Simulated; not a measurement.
# How long does r²SCAN take for Na3TaO4?

The system is a crystal of composition Na3TaO4. A run at the r²SCAN level (8 atoms, 6×6×6 k mesh) took 6.4 s, on 1 thread of an Intel Xeon 6975P-C (Granite Rapids).

Starting cell: 8 atoms, space group I-43m, edges of 5.282 Å, angles of 109.5°, 14.18 Å³ per atom. Relaxation of cell and atoms, run with an electronic-structure code. Settings: plane waves to 420 eV with PAW; a 6×6×6 k mesh; no spin polarisation. PBE took 9.5 s on 1 thread of an Intel Xeon 6975P-C (Granite Rapids). Result: relaxed volume 14.16 Å³/atom, gap 3.92 eV.

Another cell: 8 atoms, space group I-43m, edges of 5.279 Å, angles of 109.5°, 14.16 Å³ per atom. Single point with forces and stress, run with an electronic-structure code. Settings: plane waves to 500 eV with PAW; a 6×6×6 k mesh; no spin polarisation. r²SCAN took 6.4 s on 1 thread of an Intel Xeon 6975P-C (Granite Rapids). Result: gap 4.62 eV, pressure −3.6 GPa, largest force 0.398 eV/Å.

The r²SCAN run was launched with `dft run input.yaml --threads 1 --pin off --max-ram 2560MiB --backend cpu --events-out ev --progress --plain --runs-dir out`.

Each time is the wall time of a single run on a host shared with other jobs, which makes it rough. The times of the program are those of a development build of December 2026. Gaps are read on the k mesh, which can miss the band edges. The results hold for the settings shown, and need not be converged.
